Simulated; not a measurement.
# What PBE and HSE06 cost for YPt

The system is a crystal of composition YPt. A run at the HSE06 level (8 atoms, 4×4×4 k mesh) needed 59 s, on 8 threads of an Arm Neoverse V2. Every run below took under five minutes.

Cell: 8 atoms, space group Pnma, edges of 6.944, 4.479 and 5.508 Å, angles of 90°, 21.42 Å³ per atom. Single points with forces and stress, run with an electronic-structure code. Settings: no spin polarisation.
- PBEsol (plane waves to 420 eV with PAW (an earlier set); 8×12×10 mesh): 37 s on 4 threads of an Intel Xeon Platinum 8259CL (Cascade Lake); no gap, pressure 0.0 GPa, largest force 0.012 eV/Å
- r²SCAN (plane waves to 500 eV with PAW (an earlier set); 6×8×6 mesh): 29 s on 4 threads of an Intel Xeon Platinum 8259CL (Cascade Lake); no gap, pressure 3.5 GPa, largest force 0.098 eV/Å
- HSE06 (plane waves to 420 eV with PAW (an earlier set); 4×4×4 mesh): 59 s on 8 threads of an Arm Neoverse V2; no gap, pressure 3.6 GPa, largest force 0.036 eV/Å

No ratio to PBEsol is drawn for r²SCAN or HSE06, since the runs differ in hardware or settings.

Starting cell: 8 atoms, space group Pnma, edges of 7.046, 4.514 and 5.552 Å, angles of 90°, 22.07 Å³ per atom. Relaxations of cell and atoms, computed with an electronic-structure code. Settings: a 6×8×6 k mesh; no spin polarisation.
- PBE-D3(BJ) (plane waves to 420 eV with PAW (an earlier set)): 51 s on 4 threads of an Intel Xeon 6975P-C (Granite Rapids); relaxed volume 21.52 Å³/atom, no gap
- r²SCAN (plane waves to 500 eV with PAW (an earlier set)): 3.9 min on 4 threads of an Arm Neoverse V1; relaxed volume 22.06 Å³/atom, no gap

No ratio is drawn from the two times, since the runs differ in hardware and settings.

The HSE06 run was launched with `dft run input.yaml --threads 8 --pin off --max-ram 22528MiB --backend cpu --events-out ev --progress --plain --runs-dir out`.

Times are wall-clock times, each measured once on a host shared with other jobs, which makes it rough. The program was a development build of December 2026, and later builds may differ in speed. The results hold for the settings shown, and need not be converged.
